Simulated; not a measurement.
The cost of calculations on Si2H3Cl2F

Si2H3Cl2F has 8 atoms, and is taken here as neutral and with spin multiplicity 1. A run at the r²SCAN-D4/def2-SVP level (101 basis functions) finished in 2.1 s, on 2 threads of an AMD EPYC 7R43 (Zen 3). Every run below took under ten seconds.

Neighbour distances: Si–Cl 2.02 to 2.04 Å, Si–F 1.63 Å, Si–H 1.45 to 1.46 Å. No bond of normal length joins SiH3Cl and SiClF, which come within 2.80 Å. Single points, computed with an electronic-structure code. Each one ran with 2 threads of an AMD EPYC 7R43 (Zen 3).

Method     Basis                     Energy (hartree)  HOMO–LUMO gap (eV)  Wall time  Notes
r²SCAN-D4  def2-SVP (101 functions)  −1600.43257       4.00                2.1 s      no search from other starts
HF         STO-3G (44 functions)     −1580.24814       –                   0.28 s

No cost ratio is given, since the runs differ in settings.

The r²SCAN-D4/def2-SVP run was launched with:
    dft run input.yaml --threads 2 --pin off --max-ram 4350MiB --events-out events.jsonl --progress --plain --runs-dir runs

Each time is the wall time of a single run on a host shared with other jobs, which makes it rough. The times of the program are those of a development build of December 2026. Unless noted, its times include a search for a lower state from other starts. The results hold for the settings shown, and need not be converged.
